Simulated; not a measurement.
CH3OSi: results and run times by method

CH3OSi has 6 atoms, and is taken here with a charge of −1 and with spin multiplicity 1. A run at the CCSD(T)/def2-TZVPPD level (176 basis functions) needed 34 s, on 2 threads of an Arm Neoverse V1. Every run below took under a minute.

Neighbour distances: Si–O 1.55 Å, Si–C 1.73 Å, Si–H 1.51 Å, C–H 1.09 Å. Single points, computed with an electronic-structure code. Settings: def2-TZVPPD (176 functions). Hardware for each run: 2 threads of an Arm Neoverse V1.

Method     Energy (hartree)  Correlation energy (hartree)  HOMO–LUMO gap (eV)  Wall time  Notes
PBE-D4     −404.44491        –                             –                   1.8 s
r²SCAN-D4  −404.63459        –                             –                   4.0 s
B3LYP-D4   −404.75585        –                             –                   2.9 s
PBE0-D4    −404.46833        –                             4.75                2.6 s
ωB97M-V    −404.65814        –                             –                   8.6 s
CCSD(T)    −404.06064        −0.58908                      –                   34 s       7 frozen orbitals

At the same numerical settings on the same kind of machine, r²SCAN-D4 took about 2.2 times as long as PBE-D4, ωB97M-V about 4.7 times and CCSD(T) about 19 times.

The CCSD(T) run was launched with:
    dft run in.yaml --threads 2 --pin off --events-out ev --progress --plain --max-ram 4352MiB

Each time is the wall time of a single run on a host shared with other jobs, which makes it rough. The program was a development build of December 2026, and later builds may differ in speed. Unless noted, its times include a search for a lower state from other starts. The results hold for the settings shown, and need not be converged.
